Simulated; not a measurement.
# What HF and r²SCAN cost for CH6InNO

CH6InNO has 10 atoms, and is taken here as neutral and with spin multiplicity 1. A run at the r²SCAN-D4/def2-SVP level (98 basis functions) took 1.7 s, on 2 threads of an Arm Neoverse V2. Every run below took under ten seconds.

Neighbour distances: In–O 2.00 Å, C–O 1.39 Å, N–H 1.02 Å, C–H 1.10 Å. No bond of normal length joins CH3InO and NH3, which come within 2.39 Å. Single points, run with an electronic-structure code. Each one ran with 2 threads of an Arm Neoverse V2.

| Method | Basis | Energy (hartree) | Wall time | Notes |
| --- | --- | --- | --- | --- |
| r²SCAN-D4 | def2-SVP (98 functions) | −361.69335 | 1.7 s | no search from other starts; core potential |
| HF | STO-3G (48 functions) | −5851.30325 | 0.34 s |  |

No cost ratio is given, since the runs differ in settings.

The r²SCAN-D4/def2-SVP run was launched with `dft run input.yaml --threads 2 --pin off --max-ram 4350MiB --events-out events.jsonl --progress --plain --runs-dir runs`.

Times are wall-clock times, each measured once on a host shared with other jobs, which makes it rough. The program was a development build of December 2026, and later builds may differ in speed. Unless noted, its times include a search for a lower state from other starts. The results hold for the settings shown, and need not be converged.
